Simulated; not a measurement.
GeCl2 at 11 levels of theory: results, times and hardware

GeCl2 has 3 atoms, and is taken here as neutral and with spin multiplicity 5, which need not be its ground state. A run at the CCSD(T)/cc-pVDZ level (63 basis functions) needed 75 s, on 1 thread of an Arm Neoverse V2.

Neighbour distances: Ge–Cl 2.15 Å. Single points, run with an electronic-structure code. Settings: unrestricted. Each one ran with 1 thread of an Arm Neoverse V2.

Method   Basis                   Energy (hartree)  Correlation energy (hartree)  Wall time  Notes
PBE      cc-pVDZ (63 functions)  −2996.44888       –                             13 s
B97M-V   cc-pVDZ (63 functions)  −2996.49370       –                             55 s
r²SCAN   cc-pVDZ (63 functions)  −2997.06664       –                             39 s
HF       cc-pVDZ (63 functions)  −2994.11826       –                             8.0 s
B3LYP    cc-pVDZ (63 functions)  −2997.19656       –                             12 s
PBE0     cc-pVDZ (63 functions)  −2996.56512       –                             7.0 s
ωB97M-V  cc-pVDZ (63 functions)  −2996.94910       –                             33 s
B2PLYP   cc-pVDZ (63 functions)  −2996.40493       –                             20 s       24 frozen orbitals
MP2      STO-3G (36 functions)   −2960.65353       −0.01209                      3.9 s      no frozen orbitals
RPA@PBE  cc-pVDZ (63 functions)  −2994.62662       −0.57541                      23 s       24 frozen orbitals
CCSD(T)  cc-pVDZ (63 functions)  −2994.45926       −0.34100                      75 s       24 frozen orbitals

No ratio to PBE/cc-pVDZ is drawn for the higher levels, because of different settings or searches for a lower state. The T1 diagnostic reaches 0.046, so coupled cluster is less dependable here than usual.

The CCSD(T)/cc-pVDZ run was launched with:
    dft run in.yaml --threads 1 --pin off --events-out ev --progress --plain --max-ram 2393MiB

Each time is the wall time of a single run on a shared host, where other jobs can slow it. The program was a development build of December 2026, and later builds may differ in speed. Unless noted, its times include a search for a lower state from other starts. Results belong to these settings; their convergence is not shown here.
